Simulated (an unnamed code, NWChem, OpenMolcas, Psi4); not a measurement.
# The cost of calculations on SnH3F

SnH3F (SMILES [F][SnH3]) has 5 atoms, and is taken here as neutral and with spin multiplicity 1.

Neighbour distances: Sn–F 1.92 Å, Sn–H 1.66 Å. Single points, run with the unnamed code. Settings: STO-3G (35 functions). Hardware for each run: 1 thread of an Arm Neoverse N1.

| Method | Energy (hartree) | Correlation energy (hartree) | Wall time | Notes |
| --- | --- | --- | --- | --- |
| BLYP | −6065.33024 | – | 3.3 s |  |
| PBE | −6064.79027 | – | 3.0 s |  |
| r²SCAN | −6065.67009 | – | 7.2 s |  |
| HF | −6063.07393 | – | 0.89 s |  |
| B3LYP | −6065.50499 | – | 3.3 s |  |
| HSE06 | −6065.16266 | – | 3.9 s |  |
| PBE0 | −6065.14540 | – | 3.3 s |  |
| B2PLYP | −6064.91441 | – | 4.8 s | 19 frozen orbitals |
| MP2 | −6063.12677 | −0.05284 | 0.99 s | 19 frozen orbitals |
| RPA@PBE | −6063.18984 | −0.14375 | 4.5 s | 19 frozen orbitals |
| CCSD(T) | −6063.15147 | −0.07754 | 1.1 s | 19 frozen orbitals |
| CCSDT | −6063.15194 | −0.07801 | 1.9 s | 19 frozen orbitals |
| CCSDT(Q) | −6063.15204 | −0.07810 | 2.2 s | 19 frozen orbitals |
| CCSDTQ | −6063.15202 | −0.07809 | 35 s | 19 frozen orbitals |
| full CI | −6063.15202 | – | 22 s | 19 frozen orbitals |

On like hardware and at like settings, HSE06 took about 1.3 times as long as PBE, B2PLYP about 1.6 times and RPA@PBE about 1.5 times. No ratio to PBE is drawn for some of the others, because of different settings, a very short run or possibly different loads on the hosts. CCSDTQ lies 0.55 millihartree below CCSD(T).

The geometry is the same as above. Single points, run with Psi4 1.11. Settings: core potential.

| Method | Basis | Energy (hartree) | Correlation energy (hartree) | HOMO–LUMO gap (eV) | Dipole (D) | Hardware | Notes |
| --- | --- | --- | --- | --- | --- | --- | --- |
| PBE | def2-SVP (55 functions) | −315.73954 | – | 6.15 | 2.67 | 1 thread, Intel Xeon at 2.6 GHz (Ice Lake) |  |
| HF | def2-SVP (55 functions) | −314.44234 | – | 15.05 | 3.44 | 1 thread, Intel Xeon Platinum 8581C (Emerald Rapids) | also forces |
| PBE0 | def2-SVP (55 functions) | −315.75520 | – | 8.65 | 2.94 | 1 thread, Intel Xeon at 2.6 GHz (Ice Lake) |  |
| MP2 | def2-TZVP (99 functions) | −315.16494 | −0.57914 | – | – | 1 thread, AMD EPYC 7R43 (Zen 3) | 5 frozen orbitals; fitted SCF |
| CCSD(T) | def2-TZVP (99 functions) | −315.19015 | −0.60435 | – | – | 1 thread, Intel Xeon 6975P-C (Granite Rapids) | 5 frozen orbitals |

No ratio to PBE/def2-SVP is drawn for PBE0/def2-SVP, MP2/def2-TZVP or CCSD(T)/def2-TZVP, since the runs differ in hardware or settings.

The geometry is the same as above. Single points, run with NWChem 7.3.0.

| Method | Basis | Energy (hartree) | Correlation energy (hartree) | HOMO–LUMO gap (eV) | Dipole (D) | Hardware | Notes |
| --- | --- | --- | --- | --- | --- | --- | --- |
| PBE | def2-SVP (55 functions) | −315.73954 | – | 6.15 | 2.67 | 1 thread, Intel Xeon Platinum 8375C (Ice Lake) | core potential; also forces |
| VSXC | cc-pVDZ/cc-pVDZ-PP (52 functions) | −316.18106 | – | 6.49 | 2.82 | 1 thread, Intel Xeon Platinum 8581C (Emerald Rapids) | core potential |
| HF | def2-SVP (55 functions) | −314.44235 | – | – | 3.44 | 1 thread, Intel Xeon Platinum 8375C (Ice Lake) | core potential; also forces |
| PBE0 | def2-SVP (55 functions) | −315.75520 | – | – | 2.94 | 1 thread, Intel Xeon Platinum 8375C (Ice Lake) | core potential; also forces |
| MP2 | def2-SVPD (79 functions) | −314.78623 | −0.33151 | – | – | 1 thread, Intel Xeon Platinum 8375C (Ice Lake) | 5 frozen orbitals; core potential; also forces |
| CCSD | 3-21G (46 functions) | −6097.10373 | −0.19017 | – | – | 1 thread, Intel Xeon Platinum 8375C (Ice Lake) | 19 frozen orbitals |

Another geometry was used too. Neighbour distances: Sn–F 1.93 Å, Sn–H 1.70 Å. Single points, computed with OpenMolcas 26.06. Each run used 1 thread of an Arm Neoverse V2.

| Method | Basis | Energy (hartree) | Correlation energy (hartree) | HOMO–LUMO gap (eV) | Dipole (D) | Notes |
| --- | --- | --- | --- | --- | --- | --- |
| PBE | 3-21G (46 functions) | −6099.24222 | – | 6.00 | 2.06 | also forces |
| HF | def2-SVP (55 functions) | −314.44435 | – | 15.05 | 3.15 | core potential; also forces |
| PBE0 | def2-SVP (55 functions) | −315.75751 | – | 8.72 | 2.71 | core potential; also forces |
| B2PLYP | def2-TZVP (99 functions) | −315.72578 | – | – | – | 5 frozen orbitals; core potential |
| MP2 | def2-TZVP (99 functions) | −315.16534 | −0.57798 | – | – | 5 frozen orbitals; core potential |
| CCSD | ANO-R0 (35 functions) | −6274.76274 | −0.07529 | – | – | 19 frozen orbitals; sfX2C; RICD fitting |

The CCSD(T)/def2-TZVP run was launched with `python job.py`.

Each time is the wall time of a single run on a shared host, where other jobs can slow it. The times of the unnamed code are those of a development build of December 2026. Unless noted, its times include a search for a lower state from other starts. The results hold for the settings shown, and need not be converged.
